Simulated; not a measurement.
# What HF and PBE0 cost for WH4OClF

WH4OClF has 8 atoms, and is taken here as neutral and with spin multiplicity 1. A geometry optimisation at the PBE0/def2-SVP level (98 basis functions) needed 36 s, on 2 threads of an Arm Neoverse V2. Every run below took under a minute.

Neighbour distances at the start: W–Cl 2.22 Å, W–F 1.83 Å, W–H 1.67 to 1.68 Å, O–H 0.97 to 0.98 Å. No bond of normal length joins WH2ClF and H2O, which come within 1.87 Å. Geometry optimisation, computed with an electronic-structure code. Settings: def2-SVP (98 functions); core potential. PBE0 took 36 s on 2 threads of an Arm Neoverse V2. Result: energy −704.16808 hartree, dipole 3.78 D.

Neighbour distances at the start: W–Cl 2.31 Å, W–F 1.81 Å, W–H 1.68 to 1.69 Å, O–H 0.95 to 0.97 Å. No bond of normal length joins WH2ClF and H2O, which come within 2.63 Å. Geometry optimisation, run with an electronic-structure code. Settings: def2-mTZVP (113 functions); core potential. HF took 18 s on 2 threads of an Intel Xeon 6975P-C (Granite Rapids). Result: energy −702.61053 hartree, dipole 4.99 D.

The PBE0/def2-SVP run was launched with `dft run input.yaml --threads 2 --pin off --max-ram 3072MiB --backend cpu --events-out ev --progress --plain --runs-dir out`.

Times are wall-clock times, each measured once on a shared host, where other jobs can slow it. The program was a development build of December 2026, and later builds may differ in speed. Unless noted, its times include a search for a lower state from other starts. Results belong to these settings; their convergence is not shown here.
